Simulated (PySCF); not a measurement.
# How long does PBE0 take for C13H19Cl3?

C13H19Cl3 (SMILES C=CC(C)(Cl)CC(Cl)(C=C)CC(C)(Cl)C=C) has 35 atoms, and is taken here as neutral and with spin multiplicity 1. A run at the PBE0/6-31G* level (274 basis functions) finished in 39 s in PySCF, on 1 thread of an Intel Xeon 6975P-C (Granite Rapids).

Neighbour distances: C–Cl 1.80 to 1.84 Å, C–C 1.32 to 1.54 Å, C–H 1.08 to 1.09 Å. Single point, computed with PySCF 2.14.0 (with in-house routines). Settings: 6-31G* (274 functions); density fitting. PBE0 took 39 s on 1 thread of an Intel Xeon 6975P-C (Granite Rapids). Result: energy −1886.20878 hartree, HOMO–LUMO gap 6.88 eV, dipole 1.60 D.

The geometry is the same as above. NMR calculation, computed with PySCF 2.14.0 (with in-house routines). Settings: 6-31G* (274 functions); density fitting. KT2 took 2.2 min on 1 thread of an Intel Xeon 6975P-C (Granite Rapids). Result: mean C shielding 111.1 ppm, mean H shielding 28.62 ppm, HOMO–LUMO gap 4.67 eV.

Times are wall-clock times, each measured once on a host shared with other jobs, which makes it rough. Results belong to these settings; their convergence is not shown here.
